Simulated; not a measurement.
Timings for NaMg8Al15O32: PBEsol and HSE06

The system is a supercell of composition NaMg8Al15O32 with a charge of −2 per cell. A run at the HSE06 level (56 atoms, 1×1×1 shifted k mesh) needed 33 s, on one NVIDIA H100 GPU and 2 threads of an AMD EPYC 7R13 (Zen 3).

Cell: 56 atoms, edges of 8.106 Å, angles of 90°, 9.51 Å³ per atom. Single point with forces, populations and analysis of states, computed with an electronic-structure code. Settings: plane waves to 420 eV with PAW; a 1×1×1 shifted k mesh; no spin polarisation; symmetry off. HSE06 took 33 s on one NVIDIA H100 GPU and 2 threads of an AMD EPYC 7R13 (Zen 3). Result: gap 7.72 eV, largest force 0.104 eV/Å.

Starting cell: 56 atoms, edges of 8.106 Å, angles of 90°, 9.51 Å³ per atom. Its atoms' positions may differ from those above. Relaxation of the atoms, computed with an electronic-structure code. Further output: populations and fields on a grid. Settings: plane waves to 420 eV with PAW; a 1×1×1 shifted k mesh; no spin polarisation; symmetry off. PBEsol took 26 s on one NVIDIA H100 GPU and 2 threads of an AMD EPYC 7R13 (Zen 3). Result: gap 5.78 eV.

The HSE06 run was launched with:
    dft run in.yaml --threads 2 --pin off --max-ram 30400MiB --runs-dir r --events-out ev --progress --plain --backend cuda --devices 0, --max-vram 18GiB

Times are wall-clock times, each measured once on a host shared with other jobs, which makes it rough. Other jobs may have used the GPU too. The times of the program are those of a development build of December 2026. Gaps lie between the cell's highest filled and lowest empty level on the k mesh. The 1×1×1 mesh is coarse, and a denser one would cost more. The results hold for the settings shown, and need not be converged.
